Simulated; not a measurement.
# Timings for P3NH5F: r²SCAN, CCSD(T) and more

P3NH5F (SMILES FP(P)NP) has 10 atoms, and is taken here as neutral and with spin multiplicity 1. A run at the CCSD(T)/def2-SVP level (107 basis functions) needed 4.5 s, on 2 threads of an Intel Xeon 6975P-C (Granite Rapids). Every run below took under ten seconds.

Neighbour distances include: P–P 2.24 Å, P–F 1.64 Å, P–N 1.69 to 1.74 Å, P–H 1.43 Å. Single points, computed with an electronic-structure code. Each one ran with 2 threads of an Intel Xeon 6975P-C (Granite Rapids).

| Method | Basis | Energy (hartree) | Correlation energy (hartree) | Wall time | Notes |
| --- | --- | --- | --- | --- | --- |
| MP2 | def2-TZVPP (258 functions) | −1180.07286 | −0.91748 | 4.2 s | 17 frozen orbitals |
| CCSD(T) | def2-SVP (107 functions) | −1179.37652 | −0.78731 | 4.5 s | 17 frozen orbitals |

No ratio is drawn from the two times, since the runs differ in settings.

Another geometry was used too. Neighbour distances include: P–P 2.18 Å, P–F 1.65 Å, P–N 1.69 to 1.72 Å, P–H 1.39 to 1.40 Å. Single point, run with an electronic-structure code. Settings: def2-SVP (107 functions); no search from other starts. r²SCAN-D4 took 1.1 s on 2 threads of an Intel Xeon 6975P-C (Granite Rapids). Result: energy −1181.08807 hartree, HOMO–LUMO gap 5.24 eV.

The CCSD(T)/def2-SVP run was launched with `dft run input.yaml --threads 2 --pin off --max-ram 4350MiB --events-out events.jsonl --progress --plain --runs-dir runs`.

Times are wall-clock times, each measured once on a shared host, where other jobs can slow it. The times of the program are those of a development build of December 2026. Unless noted, its times include a search for a lower state from other starts. The results hold for the settings shown, and need not be converged.
